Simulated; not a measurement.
# The cost of calculations on GaBNH5

GaBNH5 has 8 atoms, and is taken here as neutral and with spin multiplicity 1. A run at the r²SCAN-D4/def2-SVP level (85 basis functions) took 2.2 s, on 1 thread of an Arm Neoverse V1.

Neighbour distances: Ga–N 1.96 Å, B–N 1.40 Å, N–H 1.02 Å, B–H 1.18 to 1.19 Å. No bond of normal length joins GaBNH3, H and H, which come within 0.82 Å. Single points, computed with an electronic-structure code. Each run used 1 thread of an Arm Neoverse V1.

| Method | Basis | Energy (hartree) | HOMO–LUMO gap (eV) | Wall time | Notes |
| --- | --- | --- | --- | --- | --- |
| r²SCAN-D4 | def2-SVP (85 functions) | −2007.08864 | 3.87 | 2.2 s | no search from other starts |
| HF | STO-3G (33 functions) | −1981.84363 | – | 0.56 s |  |

No ratio is drawn from the two times, since the runs differ in settings.

The r²SCAN-D4/def2-SVP run was launched with `dft run input.yaml --threads 1 --pin off --max-ram 2610MiB --events-out events.jsonl --progress --plain --runs-dir runs`.

Each time is the wall time of a single run on a host shared with other jobs, which makes it rough. The program was a development build of December 2026, and later builds may differ in speed. Unless noted, its times include a search for a lower state from other starts. Results belong to these settings; their convergence is not shown here.
